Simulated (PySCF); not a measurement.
# Timings for TlH2S2: BLYP, B3LYP and more

TlH2S2 has 5 atoms, and is taken here with a charge of +1 and with spin multiplicity 1. A run at the B3LYP level (72 basis functions) finished in 2.4 s in PySCF, on 2 threads of an AMD EPYC 7B13 (Zen 3), building on an earlier run.

Neighbour distances: Tl–S 2.42 Å, S–H 1.37 Å. Single points with forces, run with PySCF 2.14.0. Settings: Tl def2-SVP with ECP60, S def2-SVP, H def2-SVP (72 functions); density fitting; started from an earlier run. Each run used 2 threads of an AMD EPYC 7B13 (Zen 3).

| Method | Energy (hartree) | HOMO–LUMO gap (eV) | Wall time |
| --- | --- | --- | --- |
| BLYP | −969.58204 | 2.34 | 2.8 s |
| revPBE | −969.54735 | 2.41 | 2.8 s |
| HF | −967.25761 | 10.70 | 1.1 s |
| B3LYP | −969.70021 | 3.94 | 2.4 s |

No ratio to BLYP is drawn for B3LYP, because of a start from an earlier run.

The B3LYP run was launched with `OMP_NUM_THREADS=2 python run.py`.

Each time is the wall time of a single run on a host shared with other jobs, which makes it rough. The results hold for the settings shown, and need not be converged.
